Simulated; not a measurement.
# Timings for W15NiS32: r²SCAN and HSE06

The system is a slab of composition W15NiS32. A run at the HSE06 level (48 atoms, 1×1×1 k mesh) finished in 90 s, on one NVIDIA H100 GPU and 4 threads of an AMD EPYC 7R13 (Zen 3).

Cell: 48 atoms, edges of 12.581, 12.581 and 18.000 Å, angles of 90°, 90° and 120°. Single points with forces, populations and analysis of states, computed with an electronic-structure code. Settings: a 1×1×1 k mesh; spin-polarised. Each run used one NVIDIA H100 GPU and 4 threads of an AMD EPYC 7R13 (Zen 3).

| Method | Basis | Gap (eV) | Largest force (eV/Å) | Net moment (μB) | Wall time |
| --- | --- | --- | --- | --- | --- |
| r²SCAN | PAW, 500 eV | 0.29 | 0.119 | 4.00 | 28 s |
| HSE06 | PAW, 420 eV | – | 0.199 | – | 90 s |

No ratio is drawn from the two times, since the runs differ in settings. At one k point in this cell, the results of HSE06 may be off.

The HSE06 run was launched with `dft run in.yaml --threads 4 --pin off --max-ram 61750MiB --runs-dir r --events-out ev --progress --plain --backend cuda --devices 0, --max-vram 37GiB`.

Each time is the wall time of a single run on a shared host, where other jobs can slow it. Other jobs may have used the GPU too. The program was a development build of December 2026, and later builds may differ in speed. With spin, its times can include a search for a lower state. Gaps lie between the cell's highest filled and lowest empty level on the k mesh. The results hold for the settings shown, and need not be converged.
